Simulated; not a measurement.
# How long does CCSD(T) take for CH4NaOSi?

CH4NaOSi (SMILES [Na][CH]1[OH+][SiH2]1) has 8 atoms, and is taken here with a charge of +1 and with spin multiplicity 1. A run at the CCSD(T)/def2-TZVPP level (192 basis functions) finished in 46 s, on 2 threads of an Intel Xeon Platinum 8488C (Sapphire Rapids). Every run below took under a minute.

Neighbour distances include: Si–O 1.76 Å, Si–C 1.81 Å, Na–C 2.40 Å, C–O 1.67 Å. Single points, computed with an electronic-structure code. Settings: def2-TZVPP (192 functions). Each run used 2 threads of an Intel Xeon Platinum 8488C (Sapphire Rapids).

| Method | Energy (hartree) | Correlation energy (hartree) | HOMO–LUMO gap (eV) | Wall time | Notes |
| --- | --- | --- | --- | --- | --- |
| PBE-D4 | −566.90652 | – | – | 1.8 s |  |
| r²SCAN-D4 | −567.18673 | – | – | 3.0 s |  |
| B3LYP-D4 | −567.34728 | – | – | 2.7 s |  |
| PBE0-D4 | −566.95169 | – | 6.01 | 2.5 s |  |
| ωB97M-V | −567.22456 | – | – | 7.0 s |  |
| CCSD(T) | −566.39256 | −0.74283 | – | 46 s | 8 frozen orbitals |

On like hardware and at like settings, r²SCAN-D4 took about 1.6 times as long as PBE-D4, ωB97M-V about 3.9 times and CCSD(T) about 25 times.

The CCSD(T) run was launched with `dft run in.yaml --threads 2 --pin off --events-out ev --progress --plain --max-ram 4352MiB`.

Times are wall-clock times, each measured once on a host shared with other jobs, which makes it rough. The program was a development build of December 2026, and later builds may differ in speed. Unless noted, its times include a search for a lower state from other starts. Results belong to these settings; their convergence is not shown here.
